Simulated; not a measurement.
# C3HS at 6 levels of theory: results, times and hardware

C3HS has 5 atoms, and is taken here as neutral and with spin multiplicity 2. A run at the CCSD(T)/def2-TZVPP level (149 basis functions) took 75 s, on 2 threads of an Arm Neoverse V1. Every run below took under five minutes.

Neighbour distances: C–S 1.63 Å, C–C 1.27 to 1.30 Å, S–H 1.36 Å. Single points, computed with an electronic-structure code. Settings: def2-TZVPP (149 functions); unrestricted. Hardware for each run: 2 threads of an Arm Neoverse V1.
- PBE-D4: 3.6 s; energy −512.64269 hartree
- r²SCAN-D4: 9.5 s; energy −512.85922 hartree
- B3LYP-D4: 4.5 s; energy −512.97913 hartree
- PBE0-D4: 4.5 s; energy −512.66920 hartree
- ωB97M-V: 17 s; energy −512.88578 hartree
- CCSD(T) (8 frozen orbitals): 75 s; energy −512.21376 hartree, correlation energy −0.63841 hartree

No ratio to PBE-D4 is drawn for the higher levels, because of different settings or searches for a lower state.

The CCSD(T) run was launched with `dft run in.yaml --threads 2 --pin off --events-out ev --progress --plain --max-ram 4352MiB`.

Each time is the wall time of a single run on a host shared with other jobs, which makes it rough. The times of the program are those of a development build of December 2026. Unless noted, its times include a search for a lower state from other starts. The results hold for the settings shown, and need not be converged.
